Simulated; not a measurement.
# What PBE and CCSD(T) cost for Ti2S3

Ti2S3 has 5 atoms, and is taken here as neutral and with spin multiplicity 1. A run at the CCSD(T)/def2-TZVP level (201 basis functions) finished in 2.9 min, on 4 threads of an Intel Xeon at 2.5 GHz, building on an earlier run.

Neighbour distances: Ti–Ti 2.28 Å, Ti–S 2.29 Å. Single points, computed with an electronic-structure code. Settings: def2-TZVP (201 functions); no search from other starts; started from an earlier run. Each run used 4 threads of an Intel Xeon at 2.5 GHz.

| Method | Energy (hartree) | Correlation energy (hartree) | HOMO–LUMO gap (eV) | Wall time | Notes |
| --- | --- | --- | --- | --- | --- |
| BLYP-D4 | −2893.85610 | – | 1.47 | 6.0 s |  |
| PBE-D4 | −2892.85037 | – | 1.42 | 6.5 s | also forces |
| r²SCAN-D4 | −2893.63776 | – | 1.81 | 13 s |  |
| B3LYP-D4 | −2893.83665 | – | 3.27 | 11 s |  |
| CAM-B3LYP-D4 | −2893.81028 | – | 5.64 | 15 s |  |
| PBE0-D4 | −2892.93430 | – | 3.70 | 12 s |  |
| RPA@PBE | −2891.41592 | −2.01597 | – | 12 s | 25 frozen orbitals |
| CCSD(T) | −2890.96762 | −1.41296 | – | 2.9 min | 25 frozen orbitals |

No ratio to PBE-D4 is drawn for the higher levels, since the runs differ in settings.

The CCSD(T) run was launched with `dft run in.yaml --threads 4 --pin off --events-out ev --progress --plain --max-ram 4787MiB`.

Times are wall-clock times, each measured once on a shared host, where other jobs can slow it. The times of the program are those of a development build of December 2026. Results belong to these settings; their convergence is not shown here.
